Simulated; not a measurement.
# The cost of calculations on C2H4O2

C2H4O2 (SMILES C1OCO1) has 8 atoms, and is taken here as neutral and with spin multiplicity 1. A run at the CCSD(T)/def2-TZVPP level (180 basis functions) took 17 s, on 2 threads of an Arm Neoverse N1. Every run below took under a minute.

Neighbour distances: C–O 1.42 Å, C–H 1.10 Å. Single points, computed with an electronic-structure code. Each run used 2 threads of an Arm Neoverse N1.

| Method | Basis | Energy (hartree) | Correlation energy (hartree) | HOMO–LUMO gap (eV) | Wall time | Notes |
| --- | --- | --- | --- | --- | --- | --- |
| LDA | def2-TZVPP (180 functions) | −227.30279 | – | 5.39 | 1.6 s |  |
| BLYP-D4 | def2-TZVPP (180 functions) | −229.04938 | – | 5.63 | 3.1 s |  |
| B97M-V | def2-TZVPP (180 functions) | −229.05384 | – | 6.47 | 13 s |  |
| r²SCAN-D4 | def2-TZVPP (180 functions) | −228.97921 | – | 6.38 | 6.5 s | also forces |
| BHLYP-D4 | def2-TZVPP (180 functions) | −228.98058 | – | 10.89 | 3.6 s |  |
| HSE06-D4 | def2-TZVPP (180 functions) | −228.84102 | – | 7.50 | 3.8 s |  |
| PBE0-D4 | def2-TZVPP (180 functions) | −228.85230 | – | 8.30 | 3.5 s |  |
| B2PLYP | def2-TZVPP (180 functions) | −228.93214 | – | – | 6.5 s | 4 frozen orbitals |
| MP2 | def2-QZVPP (348 functions) | −228.69245 | −0.85369 | – | 26 s | 4 frozen orbitals |
| RPA@PBE | def2-TZVPP (180 functions) | −229.03415 | −1.25137 | – | 6.5 s | 4 frozen orbitals |
| CCSD(T) | def2-TZVPP (180 functions) | −228.67533 | −0.84705 | – | 17 s | 4 frozen orbitals |

With matching settings and hardware, B2PLYP/def2-TZVPP took about 4.2 times as long as LDA/def2-TZVPP, RPA@PBE/def2-TZVPP about 4.2 times and CCSD(T)/def2-TZVPP about 11 times. No ratio to LDA/def2-TZVPP is drawn for r²SCAN-D4/def2-TZVPP or MP2/def2-QZVPP, since the runs differ in settings.

The CCSD(T)/def2-TZVPP run was launched with `dft run in.yaml --threads 2 --pin off --events-out ev --progress --plain --max-ram 4352MiB`.

Each time is the wall time of a single run on a shared host, where other jobs can slow it. The program was a development build of December 2026, and later builds may differ in speed. Unless noted, its times include a search for a lower state from other starts. Results belong to these settings; their convergence is not shown here.
